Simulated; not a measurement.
# How long does PBE0 take for C2H12CoN6?

C2H12CoN6 has 21 atoms, and is taken here as neutral and with spin multiplicity 2. A run at the PBE0-D4/def2-TZVP level (365 basis functions) took 56 s, on 4 threads of an Arm Neoverse V2. Every run below took under a minute.

Neighbour distances: Co–N 1.98 Å, Co–C 1.90 Å, C–N 1.17 Å, N–H 1.02 to 1.03 Å. Single points, run with an electronic-structure code. Settings: def2-TZVP (365 functions); unrestricted; no search from other starts. Each one ran with 4 threads of an Arm Neoverse V2.
- PBE-D4 (started from an earlier run): 16 s; energy −1794.25645 hartree
- r²SCAN-D4 (started from an earlier run): 33 s; energy −1794.73120 hartree
- PBE0-D4: 56 s; energy −1794.24754 hartree

No ratio to PBE-D4 is drawn for r²SCAN-D4 or PBE0-D4, because of different settings or a start from an earlier run.

The PBE0-D4 run was launched with `dft run in.yaml --threads 4 --pin off --events-out ev --progress --plain --max-ram 9574MiB`.

Times are wall-clock times, each measured once on a host shared with other jobs, which makes it rough. The program was a development build of December 2026, and later builds may differ in speed. The results hold for the settings shown, and need not be converged.
